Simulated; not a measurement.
# How long does ωB97X take for C3H5Ga?

C3H5Ga has 9 atoms, and is taken here with a charge of −1 and with spin multiplicity 2. A run at the ωB97X/cc-pVTZ-DK level (203 basis functions) finished in 2.7 min, on 2 threads of an Arm Neoverse V1. Every run below took under five minutes.

Neighbour distances: Ga–C 1.90 to 1.98 Å, C–C 1.33 to 1.51 Å, Ga–H 1.54 Å, C–H 1.08 to 1.09 Å. Single point with forces, run with an electronic-structure code. Settings: ANO-RCC-VTZP (203 functions); unrestricted; no search from other starts. PBE-D3(BJ)-ATM took 15 s on 2 threads of an Arm Neoverse V1. Result: energy −2060.78163 hartree.

Another geometry was used too. Neighbour distances: Ga–C 1.91 to 2.09 Å, C–C 1.41 to 1.56 Å, Ga–H 1.57 Å, C–H 0.83 to 1.23 Å. The geometry need not be a minimum. Single point with forces, run with an electronic-structure code. Settings: cc-pVTZ-DK (203 functions); unrestricted. ωB97X took 2.7 min on 2 threads of an Arm Neoverse V1. Result: energy −2061.08765 hartree.

The ωB97X/cc-pVTZ-DK run was launched with `dft run in.yaml --threads 2 --pin off --events-out ev --progress --plain --max-ram 4352MiB`.

Each time is the wall time of a single run on a host shared with other jobs, which makes it rough. The times of the program are those of a development build of December 2026. Unless noted, its times include a search for a lower state from other starts. Results belong to these settings; their convergence is not shown here.
